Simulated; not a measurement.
# What PBE and CCSD(T) cost for MgSiH3

MgSiH3 has 5 atoms, and is taken here as neutral and with spin multiplicity 2. A run at the CCSD(T)/def2-TZVPP level (116 basis functions) needed 14 s, on 2 threads of an Intel Xeon Platinum 8223CL. Every run below took under a minute.

Neighbour distances: Mg–Si 2.51 Å, Si–H 1.49 Å, Mg–H 1.70 Å. Single points, computed with an electronic-structure code. Settings: def2-TZVPP (116 functions); unrestricted. Hardware for each run: 2 threads of an Intel Xeon Platinum 8223CL.
- PBE-D4: 1.3 s; energy −491.03470 hartree
- r²SCAN-D4: 2.7 s; energy −491.25869 hartree
- B3LYP-D4: 1.6 s; energy −491.36536 hartree
- PBE0-D4: 1.6 s; energy −491.08443 hartree
- ωB97M-V: 5.5 s; energy −491.26352 hartree
- CCSD(T) (6 frozen orbitals): 14 s; energy −490.60038 hartree, correlation energy −0.35836 hartree

No ratio to PBE-D4 is drawn for the higher levels, because of different settings or searches for a lower state.

The CCSD(T) run was launched with `dft run in.yaml --threads 2 --pin off --events-out ev --progress --plain --max-ram 4352MiB`.

Times are wall-clock times, each measured once on a shared host, where other jobs can slow it. The program was a development build of December 2026, and later builds may differ in speed. Unless noted, its times include a search for a lower state from other starts. The results hold for the settings shown, and need not be converged.
